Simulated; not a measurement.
# What PBEsol and HSE06 cost for Cd3Zn13O16

The system is a periodic cell of composition Cd3Zn13O16. A run at the HSE06 level (96 atoms, 1×1×1 shifted k mesh) needed 82 s, on one NVIDIA H100 GPU and 4 threads of an AMD EPYC 7R13 (Zen 3). Every run below took under five minutes.

Cell: 96 atoms, space group P1, edges of 9.895, 11.414 and 10.608 Å, angles of 90°, 12.48 Å³ per atom. Single point with forces, populations and analysis of states, run with an electronic-structure code. Settings: plane waves to 420 eV with PAW; a 1×1×1 shifted k mesh; no spin polarisation; symmetry off. HSE06 took 82 s on one NVIDIA H100 GPU and 4 threads of an AMD EPYC 7R13 (Zen 3). Result: gap 3.06 eV, largest force 0.130 eV/Å.

Starting cell: 96 atoms, space group P1, edges of 9.914, 11.448 and 10.598 Å, angles of 90°, 12.53 Å³ per atom. Relaxation of the atoms and part of the cell, run with an electronic-structure code. Further output: populations and fields on a grid. Settings: plane waves to 420 eV with PAW; a 1×1×1 shifted k mesh; no spin polarisation; symmetry off. PBEsol took 15 s on one NVIDIA H100 GPU and 4 threads of an AMD EPYC 7R13 (Zen 3). Result: relaxed volume 12.48 Å³/atom, gap 1.46 eV.

The HSE06 run was launched with `dft run in.yaml --threads 4 --pin off --max-ram 42750MiB --runs-dir r --events-out ev --progress --plain --backend cuda --devices 0, --max-vram 37GiB`.

Times are wall-clock times, each measured once on a host shared with other jobs, which makes it rough. Other jobs may have used the GPU too. The program was a development build of December 2026, and later builds may differ in speed. Gaps are read on the k mesh, which can miss the band edges. Results belong to these settings; their convergence is not shown here.
